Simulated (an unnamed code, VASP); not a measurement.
Al16BN14: results and run times by method

The system is a supercell of composition Al16BN14 with a charge of −1 per cell. A run at the HSE06 level (31 atoms, 1×1×1 shifted k mesh) took 6.5 s in the unnamed code, on 8 threads of an Intel Xeon 6975P-C (Granite Rapids), building on an earlier run.

Cell: 31 atoms, edges of 6.260, 6.260 and 10.035 Å, angles of 90°, 90° and 120°, 10.98 Å³ per atom. Single points with forces, run with the unnamed code. Settings: a 1×1×1 shifted k mesh; no spin polarisation. Each one ran with 8 threads of an Intel Xeon 6975P-C (Granite Rapids).

Method  Basis                         Gap (eV)  Largest force (eV/Å)  Wall time  Notes
LDA     PAW (an earlier set), 420 eV  1.54      0.260                 1.0 s
PBE     PAW (an earlier set), 550 eV  1.58      0.016                 1.4 s
r²SCAN  PAW (an earlier set), 500 eV  1.86      0.228                 1.7 s
HSE06   PAW (an earlier set), 420 eV  2.55      0.304                 6.5 s      started from an earlier run; also populations and analysis of states

No ratio to PBE is drawn for r²SCAN or HSE06, since the runs differ in settings. The gap is 1.01 eV wider with HSE06 than with LDA. At one k point in this cell, the results of HSE06 may be off.

The cell is the same as above. Single points with forces and stress, run with VASP 6.6.1. Settings: a 1×1×1 shifted k mesh; no spin polarisation; symmetry off. Each run used 1 MPI rank on an AMD EPYC (Zen 5).

Method  Basis                   Largest force (eV/Å)  Notes
PBE     PAW (Al, B, N), 520 eV  0.019
r²SCAN  PAW (Al, B, N), 580 eV  0.238
HSE06   PAW (Al, B, N), 520 eV  0.309                 PRECFOCK = Fast

The HSE06 (unnamed code) run was launched with:
    dft run input.yaml --threads 8 --pin off --max-ram 19783MiB --backend cpu --events-out ev --progress --plain --runs-dir out

Each time is the wall time of a single run on a host shared with other jobs, which makes it rough. The unnamed code was a development build of December 2026, and later builds may differ in speed. Gaps lie between the cell's highest filled and lowest empty level on the k mesh. The 1×1×1 mesh is coarse, and a denser one would cost more. Results belong to these settings; their convergence is not shown here.
